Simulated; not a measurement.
# SbHF at 2 levels of theory: results, times and hardware

SbHF (SMILES [F][SbH]) has 3 atoms, and is taken here as neutral and with spin multiplicity 4, which need not be its ground state. A run at the LC-ωPBE/def2-TZVP level (87 basis functions) took 1.4 s, on 2 threads of an AMD EPYC 7R13 (Zen 3).

Neighbour distances: Sb–F 1.92 Å, Sb–H 1.72 Å. Single point with forces, computed with an electronic-structure code. Settings: def2-TZVP (87 functions); restricted open-shell; core potential. LC-ωPBE took 1.4 s on 2 threads of an AMD EPYC 7R13 (Zen 3). Result: energy −340.54943 hartree, dipole 2.20 D.

Another geometry was used too. Neighbour distances: Sb–F 1.75 Å, Sb–H 1.66 Å. The geometry need not be a minimum. Single point, computed with an electronic-structure code. Settings: STO-3G (33 functions); unrestricted. ωB97X took 1.4 s on 2 threads of an AMD EPYC 7R13 (Zen 3). Result: energy −6352.27332 hartree.

The LC-ωPBE/def2-TZVP run was launched with `dft run in.yaml --threads 2 --pin off --events-out ev --progress --plain --max-ram 22528MiB --backend cpu`.

Times are wall-clock times, each measured once on a shared host, where other jobs can slow it. The program was a development build of December 2026, and later builds may differ in speed. Unless noted, its times include a search for a lower state from other starts. Results belong to these settings; their convergence is not shown here.
